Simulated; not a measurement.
# Timings for Al2Sn2H6: HF and r²SCAN

Al2Sn2H6 has 10 atoms, and is taken here as neutral and with spin multiplicity 1. A run at the r²SCAN-D4/def2-SVP level (118 basis functions) needed 4.2 s, on 2 threads of an Arm Neoverse V1. Every run below took under ten seconds.

Neighbour distances: Al–Sn 2.59 to 2.79 Å, Al–Al 2.79 Å, Al–H 1.57 to 1.73 Å. No bond of normal length joins Al2Sn2H4, H and H, which come within 2.13 Å. Single points, run with an electronic-structure code. Hardware for each run: 2 threads of an Arm Neoverse V1.
- r²SCAN-D4 (def2-SVP, 118 functions; no search from other starts; core potential): 4.2 s; energy −916.86872 hartree
- HF (STO-3G, 78 functions): 3.6 s; energy −12407.69107 hartree

No ratio is drawn from the two times, since the runs differ in settings.

The r²SCAN-D4/def2-SVP run was launched with `dft run input.yaml --threads 2 --pin off --max-ram 4350MiB --events-out events.jsonl --progress --plain --runs-dir runs`.

Each time is the wall time of a single run on a shared host, where other jobs can slow it. The program was a development build of December 2026, and later builds may differ in speed. Unless noted, its times include a search for a lower state from other starts. The results hold for the settings shown, and need not be converged.
